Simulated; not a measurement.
Timings for CH5F2Si: PBE, CCSD(T) and more

CH5F2Si has 9 atoms, and is taken here as neutral and with spin multiplicity 2. A run at the CCSD(T)/def2-TZVPP level (205 basis functions) needed 2.2 min, on 8 threads of an Arm Neoverse V1. Every run below took under five minutes.

Neighbour distances: Si–F 1.61 Å, C–F 1.35 Å, Si–H 1.49 to 1.64 Å, C–H 1.09 Å. No bond of normal length joins SiH3F and CH2F, which come within 1.54 Å. The geometry comes from a search for a transition state. Single points, computed with an electronic-structure code. Settings: unrestricted. Each one ran with 8 threads of an Arm Neoverse V1.

Method     Basis                       Energy (hartree)  Correlation energy (hartree)  Wall time  Notes
LDA        def2-TZVPP (205 functions)  −527.52529        –                             0.80 s
PBE-D4     def2-TZVPP (205 functions)  −529.96631        –                             1.2 s
B97M-V     def2-TZVPP (205 functions)  −530.21155        –                             5.5 s
r²SCAN-D4  def2-TZVPP (205 functions)  −530.22878        –                             2.7 s
HF         STO-3G (29 functions)       −521.88380        –                             0.10 s
B3LYP-D4   def2-TZVPP (205 functions)  −530.39886        –                             1.6 s
PBE0-D4    def2-TZVPP (205 functions)  −529.99790        –                             1.7 s
ωB97M-V    def2-TZVPP (205 functions)  −530.25085        –                             4.9 s
PBE-QIDH   def2-TZVPP (205 functions)  −529.87631        –                             2.4 s      8 frozen orbitals
MP2        def2-QZVPP (391 functions)  −529.54816        −0.86343                      8.5 s      8 frozen orbitals
RPA@PBE    def2-TZVPP (205 functions)  −529.90828        −1.30729                      2.5 s      8 frozen orbitals
CCSD(T)    def2-TZVPP (205 functions)  −529.52048        −0.85659                      2.2 min    8 frozen orbitals

No ratio to PBE-D4/def2-TZVPP is drawn for the higher levels, because of different settings or searches for a lower state.

The CCSD(T)/def2-TZVPP run was launched with:
    dft run in.yaml --threads 8 --pin off --events-out ev --progress --plain --max-ram 19148MiB

Each time is the wall time of a single run on a shared host, where other jobs can slow it. The times of the program are those of a development build of December 2026. Unless noted, its times include a search for a lower state from other starts. The results hold for the settings shown, and need not be converged.
